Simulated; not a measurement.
# How long does r²SCAN take for C2H9ClGeSi?

C2H9ClGeSi (SMILES ClC[SiH2][CH2][GeH3]) has 14 atoms, and is taken here as neutral and with spin multiplicity 1. A run at the r²SCAN-D4/def2-SVP level (141 basis functions) finished in 3.3 s, on 2 threads of an Intel Xeon Platinum 8259CL (Cascade Lake).

Neighbour distances include: Ge–C 1.97 Å, C–Cl 1.78 Å, Si–C 1.90 to 1.91 Å, Ge–H 1.49 to 1.50 Å. Single points, computed with an electronic-structure code. Each one ran with 2 threads of an Intel Xeon Platinum 8259CL (Cascade Lake).

| Method | Basis | Energy (hartree) | HOMO–LUMO gap (eV) | Wall time | Notes |
| --- | --- | --- | --- | --- | --- |
| r²SCAN-D4 | def2-SVP (141 functions) | −2907.65229 | 6.75 | 3.3 s | no search from other starts |
| HF | STO-3G (55 functions) | −2872.04192 | – | 0.59 s |  |

No cost ratio is given, since the runs differ in settings.

The r²SCAN-D4/def2-SVP run was launched with `dft run input.yaml --threads 2 --pin off --max-ram 5220MiB --events-out events.jsonl --progress --plain --runs-dir runs`.

Times are wall-clock times, each measured once on a shared host, where other jobs can slow it. The program was a development build of December 2026, and later builds may differ in speed. Unless noted, its times include a search for a lower state from other starts. Results belong to these settings; their convergence is not shown here.
